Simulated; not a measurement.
# What HF and r²SCAN cost for CH2O2

CH2O2 has 5 atoms, and is taken here with a charge of +1 and with spin multiplicity 2. A run at the r²SCAN-D4/def2-SVP level (52 basis functions) finished in 5.1 s, on 1 thread of an AMD EPYC (Zen 3). Every run below took under ten seconds.

Neighbour distances: C–O 1.10 Å, O–H 0.97 Å. No bond of normal length joins CO and H2O, which come within 11.39 Å. Single points, run with an electronic-structure code. Settings: unrestricted. Each run used 1 thread of an AMD EPYC (Zen 3).

| Method | Basis | Energy (hartree) | Wall time | Notes |
| --- | --- | --- | --- | --- |
| r²SCAN-D4 | def2-SVP (52 functions) | −189.07722 | 5.1 s | no search from other starts |
| HF | STO-3G (17 functions) | −185.88117 | 0.46 s |  |

No cost ratio is given, since the runs differ in settings. A busy host probably lengthened the run of r²SCAN-D4/def2-SVP.

The r²SCAN-D4/def2-SVP run was launched with `dft run input.yaml --threads 1 --pin off --max-ram 2610MiB --events-out events.jsonl --progress --plain --runs-dir runs`.

Times are wall-clock times, each measured once on a host shared with other jobs, which makes it rough. The program was a development build of December 2026, and later builds may differ in speed. Unless noted, its times include a search for a lower state from other starts. The results hold for the settings shown, and need not be converged.
